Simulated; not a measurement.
# LiPNH: results and run times by method

LiPNH (SMILES [Li-]1[NH+]=[P]1) has 4 atoms, and is taken here as neutral and with spin multiplicity 1. A run at the CCSD(T)/def2-TZVPP level (106 basis functions) needed 4.2 s, on 1 thread of an Intel Xeon Platinum 8488C (Sapphire Rapids).

Neighbour distances: P–N 1.62 Å, Li–P 2.28 Å, Li–N 1.80 Å, N–H 1.02 Å. Single points, run with an electronic-structure code. Each run used 1 thread of an Intel Xeon Platinum 8488C (Sapphire Rapids).

| Method | Basis | Energy (hartree) | Correlation energy (hartree) | HOMO–LUMO gap (eV) | Dipole (D) | Wall time | Notes |
| --- | --- | --- | --- | --- | --- | --- | --- |
| PBE0 | def2-TZVPD (106 functions) | −404.03511 | – | 2.83 | 4.22 | 1.6 s | also forces |
| CCSD(T) | def2-TZVPP (106 functions) | −403.67004 | −0.43034 | – | – | 4.2 s | 6 frozen orbitals |

No cost ratio is given, since the runs differ in settings.

Another geometry was used too. Neighbour distances: P–N 1.61 Å, Li–P 2.32 Å, Li–N 1.91 Å, N–H 1.02 Å. Single point, computed with an electronic-structure code. Settings: def2-SVP (46 functions); no search from other starts. r²SCAN-D4 took 0.76 s on 1 thread of an Intel Xeon Platinum 8488C (Sapphire Rapids). Result: energy −403.99166 hartree.

The CCSD(T)/def2-TZVPP run was launched with `dft run input.yaml --threads 1 --pin off --max-ram 2610MiB --events-out events.jsonl --progress --plain --runs-dir runs`.

Times are wall-clock times, each measured once on a shared host, where other jobs can slow it. The times of the program are those of a development build of December 2026. Unless noted, its times include a search for a lower state from other starts. Results belong to these settings; their convergence is not shown here.
